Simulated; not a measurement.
# What PBE and PBE0 cost for Sr6S5

Sr6S5 has 11 atoms, and is taken here with a charge of +1 and with spin multiplicity 2. A run at the PBE0-D4/def2-TZVP level (383 basis functions) needed 1.9 min, on 4 threads of an Intel Xeon at 2.5 GHz. Every run below took under five minutes.

Neighbour distances: Sr–Sr 3.97 to 4.75 Å, Sr–S 2.66 to 2.95 Å. Single points, computed with an electronic-structure code. Settings: def2-TZVP (383 functions); unrestricted; no search from other starts; core potential. Each run used 4 threads of an Intel Xeon at 2.5 GHz.
- PBE-D4 (started from an earlier run; also forces): 60 s; energy −2174.96274 hartree
- r²SCAN-D4 (started from an earlier run): 2.4 min; energy −2175.77161 hartree
- PBE0-D4: 1.9 min; energy −2175.08518 hartree

No ratio to PBE-D4 is drawn for r²SCAN-D4 or PBE0-D4, since the runs differ in settings.

The PBE0-D4 run was launched with `dft run in.yaml --threads 4 --pin off --events-out ev --progress --plain --max-ram 6963MiB`.

Each time is the wall time of a single run on a host shared with other jobs, which makes it rough. The times of the program are those of a development build of December 2026. The results hold for the settings shown, and need not be converged.
